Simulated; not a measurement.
# How long does CCSD(T) take for ZrH2O2F2?

ZrH2O2F2 has 7 atoms, and is taken here as neutral and with spin multiplicity 3, which need not be its ground state. A run at the CCSD(T)/def2-SVP level (97 basis functions) took 69 s, on 2 threads of an Arm Neoverse V1. Every run below took under five minutes.

Neighbour distances: Zr–F 1.92 Å, Zr–O 2.13 Å, O–H 0.97 Å. Single points, computed with an electronic-structure code. Settings: unrestricted; core potential. Each one ran with 2 threads of an Arm Neoverse V1.

| Method | Basis | Energy (hartree) | Correlation energy (hartree) | Wall time | Notes |
| --- | --- | --- | --- | --- | --- |
| MP2 | def2-TZVPP (208 functions) | −397.91023 | −1.29886 | 31 s | 4 frozen orbitals |
| CCSD(T) | def2-SVP (97 functions) | −397.16530 | −1.01041 | 69 s | 4 frozen orbitals |

No cost ratio is given, since the runs differ in settings.

Another geometry was used too. Neighbour distances: Zr–F 1.91 Å, Zr–O 1.91 Å, O–H 0.96 Å. Single point, computed with an electronic-structure code. Settings: def2-TZVPD (218 functions); unrestricted; core potential. PBE0 took 79 s on 2 threads of an Arm Neoverse V1. Result: energy −398.22453 hartree.

The CCSD(T)/def2-SVP run was launched with `dft run input.yaml --threads 2 --pin off --max-ram 5220MiB --events-out events.jsonl --progress --plain --runs-dir runs`.

Each time is the wall time of a single run on a host shared with other jobs, which makes it rough. The times of the program are those of a development build of December 2026. Unless noted, its times include a search for a lower state from other starts. Results belong to these settings; their convergence is not shown here.
